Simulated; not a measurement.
# Cs2ZnBr4 at 2 levels of theory: results, times and hardware

The system is a periodic cell of composition Cs2ZnBr4. A run at the r²SCAN level (28 atoms, 3×4×2 k mesh) finished in 8.4 min, on 1 thread of an Intel Xeon Platinum 8488C (Sapphire Rapids).

Starting cell: 28 atoms, space group Pnma, edges of 10.196, 7.770 and 13.517 Å, angles of 90°, 38.24 Å³ per atom. Relaxation of the atoms, run with an electronic-structure code. Further output: populations and field gradients. Settings: plane waves to 420 eV with PAW; a 3×4×2 k mesh; no spin polarisation. PBE took 6.5 min on 1 thread of an Intel Xeon Platinum 8488C (Sapphire Rapids). Result: gap 3.87 eV.

Cell: 28 atoms, space group Pnma, edges of 10.196, 7.770 and 13.517 Å, angles of 90°, 38.24 Å³ per atom. Single point with forces, stress, populations, fields on a grid and field gradients, run with an electronic-structure code. Settings: plane waves to 500 eV with PAW; a 3×4×2 k mesh; no spin polarisation. r²SCAN took 8.4 min on 1 thread of an Intel Xeon Platinum 8488C (Sapphire Rapids). Result: gap 4.51 eV, pressure −0.1 GPa, largest force 0.144 eV/Å.

The r²SCAN run was launched with `dft run input.yaml --threads 1 --pin off --max-ram 3072MiB --backend cpu --events-out ev --progress --plain --runs-dir out`.

Each time is the wall time of a single run on a host shared with other jobs, which makes it rough. The program was a development build of December 2026, and later builds may differ in speed. Gaps are read on the k mesh, which can miss the band edges. Results belong to these settings; their convergence is not shown here.
